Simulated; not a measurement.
# How long does CCSD(T) take for C6H8BN?

C6H8BN (SMILES Bc1ccc(N)cc1) has 16 atoms, and is taken here as neutral and with spin multiplicity 1. A run at the CCSD(T)/def2-SVP level (152 basis functions) finished in 1.7 min, on 2 threads of an Intel Xeon at 2.5 GHz (Skylake/Cascade Lake). Every run below took under five minutes.

Neighbour distances include: C–N 1.37 Å, C–C 1.39 to 1.43 Å, B–C 1.53 Å, N–H 1.02 Å. Single points, run with an electronic-structure code. Each one ran with 2 threads of an Intel Xeon at 2.5 GHz (Skylake/Cascade Lake).

| Method | Basis | Energy (hartree) | Correlation energy (hartree) | Wall time | Notes |
| --- | --- | --- | --- | --- | --- |
| MP2 | def2-TZVPP (360 functions) | −312.35778 | −1.25329 | 50 s | 8 frozen orbitals |
| CCSD(T) | def2-SVP (152 functions) | −311.89555 | −1.12987 | 1.7 min | 8 frozen orbitals |

No ratio is drawn from the two times, since the runs differ in settings.

Another geometry was used too. Neighbour distances include: C–N 1.37 Å, C–C 1.37 to 1.41 Å, B–C 1.53 Å, N–H 1.01 Å. Single point, computed with an electronic-structure code. Settings: def2-SVP (152 functions); no search from other starts. r²SCAN-D4 took 5.1 s on 2 threads of an Intel Xeon at 2.5 GHz (Skylake/Cascade Lake). Result: energy −312.63173 hartree, HOMO–LUMO gap 3.53 eV.

The CCSD(T)/def2-SVP run was launched with `dft run input.yaml --threads 2 --pin off --max-ram 5220MiB --events-out events.jsonl --progress --plain --runs-dir runs`.

Each time is the wall time of a single run on a host shared with other jobs, which makes it rough. The program was a development build of December 2026, and later builds may differ in speed. Unless noted, its times include a search for a lower state from other starts. Results belong to these settings; their convergence is not shown here.
